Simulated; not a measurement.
# Timings for CH5O: PBE, CCSDT(Q) and more

CH5O has 7 atoms, and is taken here as neutral and with spin multiplicity 2. A run at the CCSDT(Q)/cc-pVDZ level (53 basis functions) needed 10 s, on one NVIDIA H100 GPU and 2 threads of an AMD EPYC 7R13 (Zen 3). Every run below took under a minute.

Neighbour distances: O–H 0.96 to 1.21 Å, C–H 1.08 to 1.09 Å. The geometry need not be a minimum. Single points, computed with an electronic-structure code. Settings: cc-pVDZ (53 functions).

| Method | Energy (hartree) | Correlation energy (hartree) | Wall time | Hardware | Notes |
| --- | --- | --- | --- | --- | --- |
| BLYP | −116.15874 | – | 1.8 s | 1 thread, AMD EPYC 7R13 (Zen 3) | unrestricted |
| PBE | −116.06295 | – | 1.8 s | 1 thread, AMD EPYC 7R13 (Zen 3) | unrestricted |
| r²SCAN | −116.14543 | – | 1.7 s | 1 thread, AMD EPYC 7R13 (Zen 3) | unrestricted |
| HF | −115.50666 | – | 0.30 s | 1 thread, AMD EPYC 7R13 (Zen 3) | unrestricted |
| B3LYP | −116.20958 | – | 1.1 s | 1 thread, AMD EPYC 7R13 (Zen 3) | unrestricted |
| PBE0 | −116.07288 | – | 0.94 s | 1 thread, AMD EPYC 7R13 (Zen 3) | unrestricted |
| ωB97M-V | −116.13394 | – | 3.7 s | 1 thread, AMD EPYC 7R13 (Zen 3) | unrestricted |
| B2PLYP | −116.08118 | – | 1.5 s | 1 thread, AMD EPYC 7R13 (Zen 3) | 2 frozen orbitals; unrestricted |
| RPA@PBE | −116.06690 | −0.58075 | 2.5 s | 1 thread, AMD EPYC 7R13 (Zen 3) | 2 frozen orbitals; unrestricted |
| SC-NEVPT2(3,3) | −115.85483 | – | 0.94 s | 1 thread, AMD EPYC 7R13 (Zen 3) | frozen core; restricted open-shell |
| CCSD(T) | −115.89249 | −0.38583 | 3.2 s | 1 thread, AMD EPYC 7R13 (Zen 3) | 2 frozen orbitals; unrestricted |
| CCSDT(Q) | −115.89395 | −0.38728 | 10 s | 1 × NVIDIA H100 + 2 threads, AMD EPYC 7R13 (Zen 3) | 2 frozen orbitals; unrestricted |

No ratio to PBE is drawn for the higher levels, because of different hardware or settings or searches for a lower state. CCSDT(Q) lies 1.46 millihartree below CCSD(T).

The CCSDT(Q) run was launched with `dft run in.yaml --threads 2 --pin off --events-out ev --progress --plain --max-ram 24576MiB --backend cuda --devices 0, --max-vram 18GiB`.

Each time is the wall time of a single run on a host shared with other jobs, which makes it rough. Other jobs may have used the GPU too. The program was a development build of December 2026, and later builds may differ in speed. Unless noted, its times include a search for a lower state from other starts. Results belong to these settings; their convergence is not shown here.
